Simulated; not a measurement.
# Timings for ZrSi10N16: LDA, HSE06 and more

The system is a supercell of composition ZrSi10N16 with a charge of −4 per cell. A run at the HSE06 level (27 atoms, 1×1×1 shifted k mesh) needed 6.1 s, on 8 threads of an Intel Xeon Platinum 8488C (Sapphire Rapids). Every run below took under ten seconds.

Cell: 27 atoms, edges of 7.663, 7.663 and 5.852 Å, angles of 90°, 90° and 120°, 11.02 Å³ per atom. Single points with forces, run with an electronic-structure code. Settings: a 1×1×1 shifted k mesh; no spin polarisation. Each one ran with 8 threads of an Intel Xeon Platinum 8488C (Sapphire Rapids).

| Method | Basis | Gap (eV) | Largest force (eV/Å) | Wall time |
| --- | --- | --- | --- | --- |
| LDA | PAW (an earlier set), 420 eV | 3.52 | 0.465 | 0.99 s |
| PBEsol | PAW (an earlier set), 420 eV | 3.57 | 0.116 | 1.0 s |
| r²SCAN | PAW (an earlier set), 500 eV | 4.07 | 0.436 | 1.8 s |
| HSE06 | PAW (an earlier set), 420 eV | 5.01 | 0.544 | 6.1 s |

On like hardware and at like settings, HSE06 took about 6.0 times as long as PBEsol. No ratio to PBEsol is drawn for r²SCAN, since the runs differ in settings. From LDA to HSE06 the gap goes from 3.52 to 5.01 eV.

The HSE06 run was launched with `dft run input.yaml --threads 8 --pin off --max-ram 19783MiB --backend cpu --events-out ev --progress --plain --runs-dir out`.

Times are wall-clock times, each measured once on a host shared with other jobs, which makes it rough. The times of the program are those of a development build of December 2026. Gaps lie between the cell's highest filled and lowest empty level on the k mesh. The 1×1×1 mesh is coarse, and a denser one would cost more. Results belong to these settings; their convergence is not shown here.
